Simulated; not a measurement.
BSi2H3 at 2 levels of theory: results, times and hardware

BSi2H3 (SMILES [Si]B[SiH2]) has 6 atoms, and is taken here as neutral and with spin multiplicity 3, which need not be its ground state. A run at the r²SCAN-D4/def2-SVP level (65 basis functions) took 12 s, on 1 thread of an Intel Xeon at 2.5 GHz (Skylake/Cascade Lake).

Neighbour distances: B–Si 1.91 to 1.92 Å, Si–H 1.48 Å, B–H 1.18 Å. Single points, computed with an electronic-structure code. Settings: unrestricted. Each run used 1 thread of an Intel Xeon at 2.5 GHz (Skylake/Cascade Lake).

Method     Basis                    Energy (hartree)  Wall time  Notes
r²SCAN-D4  def2-SVP (65 functions)  −605.21602        12 s       no search from other starts
HF         STO-3G (26 functions)    −597.13571        5.8 s

No cost ratio is given, since the runs differ in settings. A busy host probably lengthened the runs of r²SCAN-D4/def2-SVP and HF/STO-3G.

The r²SCAN-D4/def2-SVP run was launched with:
    dft run input.yaml --threads 1 --pin off --max-ram 2610MiB --events-out events.jsonl --progress --plain --runs-dir runs

Times are wall-clock times, each measured once on a shared host, where other jobs can slow it. The times of the program are those of a development build of December 2026. Unless noted, its times include a search for a lower state from other starts. The results hold for the settings shown, and need not be converged.
